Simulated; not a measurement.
The cost of calculations on C2H4S

C2H4S (SMILES CC=S) has 7 atoms, and is taken here as neutral and with spin multiplicity 1. A run at the CCSD(T)/def2-TZVPP level (160 basis functions) finished in 10 s, on 4 threads of an Arm Neoverse V1. Every run below took under five minutes.

Neighbour distances: C–S 1.61 Å, C–C 1.48 Å, C–H 1.09 to 1.10 Å. Single points, computed with an electronic-structure code. Each one ran with 4 threads of an Arm Neoverse V1.

Method     Basis                       Energy (hartree)  Correlation energy (hartree)  HOMO–LUMO gap (eV)  Dipole (D)  Wall time  Notes
LDA        def2-TZVPP (160 functions)  −474.70813        –                             2.10                –           0.55 s
BLYP-D4    def2-TZVPP (160 functions)  −476.79762        –                             2.18                –           0.80 s
B97M-V     def2-TZVPP (160 functions)  −476.72819        –                             2.68                –           3.5 s
r²SCAN-D4  def2-TZVPP (160 functions)  −476.75023        –                             2.52                2.57        1.9 s      also forces
BHLYP-D4   def2-TZVPP (160 functions)  −476.77788        –                             6.57                –           1.0 s
HSE06-D4   def2-TZVPP (160 functions)  −476.58002        –                             3.58                –           1.1 s
PBE0-D4    def2-TZVPP (160 functions)  −476.59243        –                             4.36                –           1.0 s
PBE-QIDH   def2-TZVPP (160 functions)  −476.49018        –                             –                   –           1.8 s      7 frozen orbitals
MP2        def2-QZVPP (304 functions)  −476.17102        −0.54415                      –                   –           7.0 s      7 frozen orbitals
RPA@PBE    def2-TZVPP (160 functions)  −476.43603        −0.85718                      –                   –           1.7 s      7 frozen orbitals
CCSD(T)    def2-TZVPP (160 functions)  −476.17996        −0.56811                      –                   –           10 s       7 frozen orbitals

At the same numerical settings on the same kind of machine, PBE-QIDH/def2-TZVPP took about 0.51 times as long as B97M-V/def2-TZVPP, RPA@PBE/def2-TZVPP about 0.49 times and CCSD(T)/def2-TZVPP about 2.9 times. A ratio under one can come from fewer iterations or a quieter host. No ratio to B97M-V/def2-TZVPP is drawn for MP2/def2-QZVPP, since the runs differ in settings.

Neighbour distances at the start: C–S 1.63 Å, C–C 1.49 Å, C–H 1.11 Å. Geometry optimisations, computed with an electronic-structure code.

Method     Basis                       Energy (hartree)  Dipole (D)  Wall time  Hardware                                                 Notes
PBE-D4     def2-SVP (66 functions)     −476.32471        2.32        5.4 s      2 threads, Intel Xeon at 2.5 GHz (Skylake/Cascade Lake)
r²SCAN-D4  def2-TZVPP (160 functions)  −476.75028        2.59        3.8 s      4 threads, AMD EPYC 9R45 (Zen 5)
B3LYP-D4   def2-TZVPP (160 functions)  −476.85808        2.45        3.3 s      4 threads, AMD EPYC 9R45 (Zen 5)
B2PLYP     def2-TZVPP (160 functions)  −476.62731        –           42 s       4 threads, Intel Xeon at 2.5 GHz (Skylake/Cascade Lake)  7 frozen orbitals

No ratio to PBE-D4/def2-SVP is drawn for r²SCAN-D4/def2-TZVPP, B3LYP-D4/def2-TZVPP or B2PLYP/def2-TZVPP, since the runs differ in hardware and settings.

Neighbour distances at the start: C–S 1.61 Å, C–C 1.48 Å, C–H 1.09 to 1.10 Å. Geometry optimisations, computed with an electronic-structure code.

Method   Basis                       Energy (hartree)  Correlation energy (hartree)  Wall time  Hardware                                                 Notes
MP2      def2-TZVPP (160 functions)  −476.11992        −0.50795                      51 s       2 threads, Intel Xeon at 2.5 GHz (Skylake/Cascade Lake)  7 frozen orbitals
CCSD(T)  cc-pV(T+d)Z                 −476.18610        −0.56948                      3.7 min    8 threads, AMD EPYC 7R43 (Zen 3)                         7 frozen orbitals

No ratio is drawn from the two times, since the runs differ in hardware and settings.

The CCSD(T)/def2-TZVPP run was launched with:
    dft run in.yaml --threads 4 --pin off --events-out ev --progress --plain --max-ram 10444MiB

Each time is the wall time of a single run on a shared host, where other jobs can slow it. The times of the program are those of a development build of December 2026. Unless noted, its times include a search for a lower state from other starts. Results belong to these settings; their convergence is not shown here.
